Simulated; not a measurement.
How long does r²SCAN take for Hf2MoRh?

The system is a crystal of composition Hf2MoRh. A relaxation of cell and atoms at the r²SCAN level (4 atoms, 12×12×12 k mesh) needed 3.0 min, on 1 thread of an Arm Neoverse V2. Every run below took under five minutes.

Starting cell: 4 atoms, space group Fm-3m, edges of 4.652 Å, angles of 60°, 17.80 Å³ per atom. Relaxations of cell and atoms, computed with an electronic-structure code. Settings: a 12×12×12 k mesh; no spin polarisation. Each run used 1 thread of an Arm Neoverse V2.

Method  Basis        Relaxed volume (Å³/atom)  Gap (eV)  Wall time
PBE     PAW, 420 eV  17.70                     none      61 s
r²SCAN  PAW, 500 eV  17.41                     none      3.0 min

No cost ratio is given, since the runs differ in settings.

The r²SCAN run was launched with:
    dft run input.yaml --threads 1 --pin off --max-ram 2560MiB --backend cpu --events-out ev --progress --plain --runs-dir out

Times are wall-clock times, each measured once on a shared host, where other jobs can slow it. The times of the program are those of a development build of December 2026. The results hold for the settings shown, and need not be converged.
